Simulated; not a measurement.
# What HF and r²SCAN cost for C3H2FO

C3H2FO (SMILES [O-]C1(F)C=C1) has 7 atoms, and is taken here with a charge of −1 and with spin multiplicity 1. A run at the r²SCAN-D4/def2-SVPD level (122 basis functions) finished in 3.9 s, on 2 threads of an Intel Xeon at 2.5 GHz (Skylake/Cascade Lake). Every run below took under ten seconds.

Neighbour distances: C–F 1.60 Å, C–O 1.24 Å, C–C 1.32 to 1.50 Å, C–H 1.08 Å. Single points, computed with an electronic-structure code. Each run used 2 threads of an Intel Xeon at 2.5 GHz (Skylake/Cascade Lake).

| Method | Basis | Energy (hartree) | HOMO–LUMO gap (eV) | Wall time | Notes |
| --- | --- | --- | --- | --- | --- |
| r²SCAN-D4 | def2-SVPD (122 functions) | −290.16960 | 3.40 | 3.9 s | no search from other starts |
| HF | STO-3G (27 functions) | −284.89089 | – | 0.52 s |  |

No cost ratio is given, since the runs differ in settings. The highest filled level lies above zero in at least one run, where the extra charge is then held only by the finite basis.

The r²SCAN-D4/def2-SVPD run was launched with `dft run input.yaml --threads 2 --pin off --max-ram 4350MiB --events-out events.jsonl --progress --plain --runs-dir runs`.

Times are wall-clock times, each measured once on a host shared with other jobs, which makes it rough. The times of the program are those of a development build of December 2026. Unless noted, its times include a search for a lower state from other starts. Results belong to these settings; their convergence is not shown here.
